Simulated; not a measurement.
# The cost of calculations on C5H9Br

C5H9Br (SMILES CCC1CC1Br) has 15 atoms, and is taken here as neutral and with spin multiplicity 1. A run at the r²SCAN-D4/def2-SVP level (147 basis functions) needed 2.3 s, on 4 threads of an Arm Neoverse V1. Every run below took under ten seconds.

Neighbour distances: C–Br 1.93 Å, C–C 1.50 to 1.52 Å, C–H 1.08 to 1.09 Å. Single points, run with an electronic-structure code. Each one ran with 4 threads of an Arm Neoverse V1.
- r²SCAN-D4 (def2-SVP, 147 functions; no search from other starts): 2.3 s; energy −2769.49322 hartree
- HF (STO-3G, 52 functions): 0.22 s; energy −2736.91834 hartree

No cost ratio is given, since the runs differ in settings.

The r²SCAN-D4/def2-SVP run was launched with `dft run input.yaml --threads 4 --pin off --max-ram 7830MiB --events-out events.jsonl --progress --plain --runs-dir runs`.

Each time is the wall time of a single run on a host shared with other jobs, which makes it rough. The times of the program are those of a development build of December 2026. Unless noted, its times include a search for a lower state from other starts. The results hold for the settings shown, and need not be converged.
